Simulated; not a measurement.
# CAlOSi at 2 levels of theory: results, times and hardware

CAlOSi (SMILES [O][Al]1[C][Si]1) has 4 atoms, and is taken here as neutral and with spin multiplicity 2. A run at the r²SCAN-D4/def2-SVP level (64 basis functions) took 4.8 s, on 1 thread of an Arm Neoverse V1. Every run below took under ten seconds.

Neighbour distances: Al–Si 2.71 Å, Al–O 1.57 Å, Si–C 1.75 Å, Al–C 1.95 Å. Single points, computed with an electronic-structure code. Settings: unrestricted. Each run used 1 thread of an Arm Neoverse V1.

| Method | Basis | Energy (hartree) | Wall time | Notes |
| --- | --- | --- | --- | --- |
| r²SCAN-D4 | def2-SVP (64 functions) | −644.73627 | 4.8 s | no search from other starts |
| HF | STO-3G (28 functions) | −635.64400 | 1.7 s |  |

No ratio is drawn from the two times, since the runs differ in settings. ⟨S²⟩ of the unrestricted determinant reaches 1.85, against 0.75 for a pure spin state.

The r²SCAN-D4/def2-SVP run was launched with `dft run input.yaml --threads 1 --pin off --max-ram 2610MiB --events-out events.jsonl --progress --plain --runs-dir runs`.

Times are wall-clock times, each measured once on a shared host, where other jobs can slow it. The times of the program are those of a development build of December 2026. Unless noted, its times include a search for a lower state from other starts. The results hold for the settings shown, and need not be converged.
